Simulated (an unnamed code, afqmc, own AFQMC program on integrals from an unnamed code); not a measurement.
How long does CCSD(T) take for ZrN?

ZrN has 2 atoms, and is taken here as neutral and with spin multiplicity 4, which need not be its ground state. A run at the CCSD(T)/def2-QZVPP level (138 basis functions) finished in 47 s in the unnamed code, on one NVIDIA H100 GPU and 2 threads of an AMD EPYC 7R13 (Zen 3).

Neighbour distances: Zr–N 1.77 Å. The geometry need not be a minimum. Single points, computed with the unnamed code. Settings: core potential.

Method         Basis                       Energy (hartree)  Correlation energy (hartree)  Wall time  Hardware                                            Notes
PBE            def2-SVP (45 functions)     −101.54053        –                             13 s       1 thread, Arm Neoverse V2                           unrestricted
revPBE         def2-SVP (45 functions)     −101.61971        –                             9.5 s      1 thread, Arm Neoverse V2                           unrestricted
r²SCAN         def2-SVP (45 functions)     −101.58247        –                             28 s       1 thread, Arm Neoverse V2                           unrestricted
HF             def2-SVP (45 functions)     −100.79877        –                             1.3 s      1 thread, Arm Neoverse V2                           unrestricted
B3LYP          def2-SVP (45 functions)     −101.60036        –                             2.7 s      1 thread, Arm Neoverse V2                           unrestricted
PBE0           def2-SVP (45 functions)     −101.51017        –                             2.7 s      1 thread, Arm Neoverse V2                           unrestricted
ωB97M-V        def2-SVP (45 functions)     −101.47292        –                             12 s       1 thread, Arm Neoverse V2                           unrestricted
B2PLYP         def2-SVP (45 functions)     −101.37436        –                             6.5 s      1 thread, Arm Neoverse V2                           5 frozen orbitals; unrestricted
MP2            def2-SVP (45 functions)     −101.00679        −0.20801                      1.5 s      1 thread, Arm Neoverse V2                           5 frozen orbitals; unrestricted
RPA@PBE        def2-SVP (45 functions)     −101.12919        −0.35873                      12 s       1 thread, Arm Neoverse V2                           5 frozen orbitals; unrestricted
MRCISD+Q(5,5)  def2-TZVPP (87 functions)   −101.14401        –                             9.0 s      1 × NVIDIA H100 + 2 threads, AMD EPYC 7R13 (Zen 3)  frozen core; restricted open-shell
CCSD(T)        def2-SVP (45 functions)     −101.02546        −0.22669                      10 s       1 thread, Arm Neoverse V2                           5 frozen orbitals; unrestricted
CCSD(T)        def2-QZVPP (138 functions)  −101.17369        −0.28518                      47 s       1 × NVIDIA H100 + 2 threads, AMD EPYC 7R13 (Zen 3)  5 frozen orbitals; unrestricted
CCSDT(Q)       def2-SVP (45 functions)     −101.02728        −0.22850                      29 s       1 thread, Arm Neoverse V2                           5 frozen orbitals; unrestricted

No ratio to PBE/def2-SVP is drawn for the higher levels, because of different hardware or settings or searches for a lower state. CCSDT(Q)/def2-SVP lies 1.82 millihartree below CCSD(T)/def2-SVP. A busy host probably lengthened the run of MRCISD+Q(5,5)/def2-TZVPP.

The geometry is the same as above. Single point, computed with afqmc (an in-house AFQMC program). Settings: def2-SVP (45 functions); unrestricted; 9 correlated electrons; integrals made beforehand. AFQMC/HF (phaseless, with the HF trial state; statistical error 3.22 millihartree) result: energy −101.02319 hartree.

The CCSD(T)/def2-QZVPP run was launched with:
    dft run in.yaml --threads 2 --pin off --events-out ev --progress --plain --max-ram 24576MiB --backend cuda --devices 0, --max-vram 18GiB

Each time is the wall time of a single run on a host shared with other jobs, which makes it rough. Other jobs may have used the GPU too. The unnamed code was a development build of December 2026, and later builds may differ in speed. Unless noted, its times include a search for a lower state from other starts. Results belong to these settings; their convergence is not shown here.
